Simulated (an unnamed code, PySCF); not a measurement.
# C3H10O2Si

C3H10O2Si (SMILES CCO[SiH](C)O) has 16 atoms, and is taken here as neutral and with spin multiplicity 1.

Neighbour distances at the start include: Si–O 1.68 to 1.69 Å, Si–C 1.89 Å, C–O 1.45 Å, C–C 1.54 Å. Geometry optimisations, run with the unnamed code.
- PBE-D4 (6-31G, 78 functions): 40 s on 1 thread of an Intel Xeon 6975P-C (Granite Rapids); energy −559.75200 hartree, dipole 0.97 D
- r²SCAN-D4 (STO-3G, 44 functions; no search from other starts): 37 s on 1 thread of an Arm Neoverse V1; energy −553.32726 hartree, dipole 0.45 D

No ratio is drawn from the two times, since the runs differ in hardware and settings.

Another geometry was used too. Neighbour distances include: Si–O 1.62 to 1.63 Å, Si–C 1.90 Å, C–O 1.40 Å, C–C 1.52 Å. NMR calculation, run with PySCF 2.14.0 (with in-house routines). Settings: pcSseg-1 (159 functions); density fitting; PBE0. Result: mean C shielding 160.3 ppm, mean H shielding 29.83 ppm, HOMO–LUMO gap 9.25 eV.

The r²SCAN-D4/STO-3G run was launched with `dft run input.yaml --threads 1 --pin off --max-ram 2048MiB --backend cpu --events-out ev --progress --plain --runs-dir out`.

Times are wall-clock times, each measured once on a shared host, where other jobs can slow it. The unnamed code was a development build of December 2026, and later builds may differ in speed. Unless noted, its times include a search for a lower state from other starts. Results belong to these settings; their convergence is not shown here.
